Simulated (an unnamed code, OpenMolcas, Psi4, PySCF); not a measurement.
# The cost of calculations on C2H3ClO

C2H3ClO has 7 atoms, and is taken here as neutral and with spin multiplicity 1. A run at the CCSD(T)/cc-pV(T+d)Z level (171 basis functions) needed 17 s in the unnamed code, on one NVIDIA H100 GPU and 2 threads of an AMD EPYC 7R13 (Zen 3).

Neighbour distances: C–Cl 1.80 Å, C–O 1.20 Å, C–C 1.50 Å, C–H 1.09 Å. Single points, run with the unnamed code.

| Method | Basis | Energy (hartree) | Correlation energy (hartree) | HOMO–LUMO gap (eV) | Wall time | Hardware | Notes |
| --- | --- | --- | --- | --- | --- | --- | --- |
| BLYP | 6-31G (46 functions) | −613.31429 | – | – | 0.85 s | 1 thread, AMD EPYC 7R13 (Zen 3) |  |
| PBE | 6-31G (46 functions) | −612.99933 | – | 4.72 | 0.91 s | 1 thread, AMD EPYC 7R13 (Zen 3) |  |
| B97M-V | 6-31G (46 functions) | −613.22111 | – | – | 2.9 s | 1 thread, AMD EPYC 7R13 (Zen 3) |  |
| r²SCAN | 6-31G (46 functions) | −613.24776 | – | – | 1.6 s | 1 thread, AMD EPYC 7R13 (Zen 3) |  |
| HF | 6-31G (46 functions) | −611.73001 | – | – | 0.88 s | 1 thread, AMD EPYC 7R13 (Zen 3) | unrestricted |
| B3LYP | 6-31G (46 functions) | −613.37438 | – | – | 1.2 s | 1 thread, AMD EPYC 7R13 (Zen 3) |  |
| PBE0 | 6-31G (46 functions) | −613.03355 | – | 7.37 | 1.1 s | 1 thread, AMD EPYC 7R13 (Zen 3) |  |
| ωB97M-V | 6-31G (46 functions) | −613.27659 | – | 12.01 | 4.2 s | 1 thread, AMD EPYC 7R13 (Zen 3) |  |
| B2PLYP | 6-31G (46 functions) | −612.97695 | – | – | 1.4 s | 1 thread, AMD EPYC 7R13 (Zen 3) | 8 frozen orbitals |
| RPA@PBE | 6-31G (46 functions) | −612.25216 | −0.55125 | – | 1.2 s | 1 thread, AMD EPYC 7R13 (Zen 3) | 8 frozen orbitals |
| FIC-NEVPT4(SD)(8,8) | 6-31G (46 functions) | −612.10987 | – | – | 8.0 s | 1 thread, AMD EPYC 7R13 (Zen 3) | frozen core |
| MRCISD+Q(8,8) | 6-31G (46 functions) | −612.11343 | – | – | 8.5 s | 1 thread, AMD EPYC 7R13 (Zen 3) | frozen core |
| CCSD(T) | 6-31G (46 functions) | −612.11630 | −0.38629 | – | 1.9 s | 1 thread, AMD EPYC 7R13 (Zen 3) | 8 frozen orbitals |
| CCSD(T) | cc-pV(D+d)Z (80 functions) | −612.51438 | −0.64818 | – | 2.8 s | 1 thread, AMD EPYC 7R13 (Zen 3) | 8 frozen orbitals |
| CCSD(T) | cc-pV(T+d)Z (171 functions) | −612.74161 | −0.81553 | – | 17 s | 1 × NVIDIA H100 + 2 threads, AMD EPYC 7R13 (Zen 3) | 8 frozen orbitals; also forces |
| BCCD(T) | 6-31G (46 functions) | −612.11649 | −0.38648 | – | 1.0 s | 1 thread, AMD EPYC 7R13 (Zen 3) | 8 frozen orbitals |
| CCSDT(Q) | 6-31G (46 functions) | −612.11821 | −0.38818 | – | 25 s | 1 thread, AMD EPYC 7R13 (Zen 3) | 8 frozen orbitals |
| CCSDTQ | STO-3G (27 functions) | −605.18646 | −0.22126 | – | 53 s | 1 thread, AMD EPYC 7R13 (Zen 3) | 8 frozen orbitals |

At the same numerical settings on the same kind of machine, MRCISD+Q(8,8)/6-31G took about 2.9 times as long as B97M-V/6-31G, BCCD(T)/6-31G about 0.34 times and CCSDT(Q)/6-31G about 8.4 times. A ratio under one can come from fewer iterations or a quieter host. No ratio to B97M-V/6-31G is drawn for some of the others, because of different hardware or settings or possibly different loads on the hosts. CCSDT(Q)/6-31G lies 1.91 millihartree below CCSD(T)/6-31G. A busy host probably lengthened the run of CCSD(T)/cc-pV(T+d)Z.

Another geometry was used too. Neighbour distances: C–Cl 1.79 Å, C–O 1.18 Å, C–C 1.49 Å, C–H 1.09 Å. Single points, run with Psi4 1.11. Settings: cc-pVDZ (75 functions).

| Method | Energy (hartree) | Correlation energy (hartree) | HOMO–LUMO gap (eV) | Dipole (D) | Hardware | Notes |
| --- | --- | --- | --- | --- | --- | --- |
| PBE | −613.09604 | – | 4.94 | 2.57 | 1 thread, Intel Xeon at 2.5 GHz (Skylake/Cascade Lake) |  |
| r²SCAN | −613.35281 | – | 5.50 | 2.75 | 1 thread, Intel Xeon at 2.5 GHz (Skylake/Cascade Lake) |  |
| HF | −611.86664 | – | 15.92 | 3.05 | 1 thread, Intel Xeon at 2.5 GHz (Skylake/Cascade Lake) | also forces |
| HSE06 | −613.17105 | – | 6.84 | 2.72 | 1 thread, Intel Xeon 6975P-C (Granite Rapids) | also forces |
| B2PLYP | −613.16641 | – | – | – | 1 thread, Intel Xeon at 2.5 GHz (Skylake/Cascade Lake) | 8 frozen orbitals; density fitting for correlation |
| MP2 | −612.45724 | −0.59060 | – | – | 1 thread, Intel Xeon at 2.5 GHz (Skylake/Cascade Lake) | 8 frozen orbitals |
| MP3 | −612.47890 | −0.61226 | – | – | 1 thread, Intel Xeon at 2.5 GHz (Skylake/Cascade Lake) | 8 frozen orbitals |
| CCSD(T) | −612.50704 | −0.64041 | – | – | 1 thread, Intel Xeon at 2.5 GHz (Skylake/Cascade Lake) | 8 frozen orbitals |

MP2 gives 92 % of the correlation energy of CCSD(T).

Another geometry was used too. Neighbour distances: C–Cl 1.80 Å, C–O 1.18 Å, C–C 1.49 Å, C–H 1.10 Å. NMR calculations, computed with PySCF 2.14.0 (with in-house routines). Settings: pcSseg-2 (193 functions); density fitting. Each run used 1 thread of an Intel Xeon Platinum 8488C (Sapphire Rapids).

| Method | Mean C shielding (ppm) | Mean H shielding (ppm) | HOMO–LUMO gap (eV) |
| --- | --- | --- | --- |
| PBE | 69.5 | 28.68 | 4.88 |
| PBE0 | 74.1 | 28.77 | 7.54 |

Neighbour distances: C–Cl 1.79 Å, C–O 1.18 Å, C–C 1.49 Å, C–H 1.09 Å. Single points, run with OpenMolcas 26.06. Settings: cc-pVDZ (75 functions). Hardware for each run: 1 thread of an Arm Neoverse V1.

| Method | Energy (hartree) | Correlation energy (hartree) | HOMO–LUMO gap (eV) | Dipole (D) | Notes |
| --- | --- | --- | --- | --- | --- |
| PBE | −613.09604 | – | 4.94 | 2.57 | also forces |
| r²SCAN | −613.35284 | – | 5.50 | 2.75 | also forces |
| HF | −611.86664 | – | 15.92 | 3.05 | also forces |
| PBE0 | −613.14013 | – | 7.64 | 2.73 | also forces |
| B2PLYP | −613.16639 | – | – | – | 8 frozen orbitals |
| MP2 | −612.45724 | −0.59060 | – | – | 8 frozen orbitals |
| CCSD(T) | −612.50704 | −0.64041 | – | – | 8 frozen orbitals |

MP2 gives 92 % of the correlation energy of CCSD(T).

The CCSD(T)/cc-pV(T+d)Z run was launched with `dft run in.yaml --threads 2 --pin off --events-out ev --progress --plain --max-ram 24576MiB --backend cuda --devices 0, --max-vram 18GiB`.

Each time is the wall time of a single run on a host shared with other jobs, which makes it rough. Other jobs may have used the GPU too. The unnamed code was a development build of December 2026, and later builds may differ in speed. Unless noted, its times include a search for a lower state from other starts. Results belong to these settings; their convergence is not shown here.
